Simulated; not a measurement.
# Timings for Ca31BF63: PBEsol and HSE06

The system is a supercell of composition Ca31BF63 with a charge of +1 per cell. A run at the HSE06 level (95 atoms, 1×1×1 shifted k mesh) finished in 58 s, on one NVIDIA GB200 GPU and 8 threads of an Arm Neoverse V2. Every run below took under a minute.

Cell: 95 atoms, edges of 10.843 Å, angles of 90°, 13.42 Å³ per atom. Single point with forces, populations and analysis of states, run with an electronic-structure code. Settings: plane waves to 420 eV with PAW; a 1×1×1 shifted k mesh; spin-polarised; symmetry off. HSE06 took 58 s on one NVIDIA GB200 GPU and 8 threads of an Arm Neoverse V2. Result: gap 4.08 eV, largest force 0.260 eV/Å, net moment 1.00 μB.

Starting cell: 95 atoms, edges of 10.843 Å, angles of 90°, 13.42 Å³ per atom. Its atoms' positions may differ from those above. Relaxation of the atoms, run with an electronic-structure code. Further output: populations. Settings: plane waves to 420 eV with PAW; a 1×1×1 shifted k mesh; spin-polarised; symmetry off. PBEsol took 19 s on one NVIDIA GB200 GPU and 8 threads of an Arm Neoverse V2. Result: gap 2.29 eV, net moment 1.00 μB.

The HSE06 run was launched with `dft run in.yaml --threads 8 --pin off --max-ram 118750MiB --runs-dir r --events-out ev --progress --plain --backend cuda --devices 0, --max-vram 170GiB`.

Times are wall-clock times, each measured once on a shared host, where other jobs can slow it. Other jobs may have used the GPU too. The times of the program are those of a development build of December 2026. With spin, its times can include a search for a lower state. Gaps lie between the cell's highest filled and lowest empty level on the k mesh. The results hold for the settings shown, and need not be converged.
